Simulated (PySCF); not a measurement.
# Timings for C4H16Ge2Si: mPW1PW91 and PBE0

C4H16Ge2Si (SMILES CC(C)[SiH2][GeH]([CH3])[GeH3]) has 23 atoms, and is taken here as neutral and with spin multiplicity 1. A run at the PBE0/6-31G* level (170 basis functions) finished in 48 s in PySCF, on 1 thread of an Intel Xeon at 2.5 GHz.

Neighbour distances include: Ge–Ge 2.40 Å, Ge–Si 2.36 Å, Ge–C 1.99 Å, Si–C 1.91 Å. NMR calculation, run with PySCF 2.14.0 (with in-house routines). Settings: 6-31G* (170 functions); density fitting. mPW1PW91 took 92 s on 1 thread of an Intel Xeon at 2.5 GHz. Result: mean C shielding 182.2 ppm, mean H shielding 30.40 ppm, HOMO–LUMO gap 7.63 eV.

The geometry is the same as above. Single point, run with PySCF 2.14.0 (with in-house routines). Settings: 6-31G* (170 functions); density fitting. PBE0 took 48 s on 1 thread of an Intel Xeon at 2.5 GHz. Result: energy −4604.12517 hartree, HOMO–LUMO gap 7.60 eV, dipole 1.97 D.

Each time is the wall time of a single run on a host shared with other jobs, which makes it rough. Results belong to these settings; their convergence is not shown here.
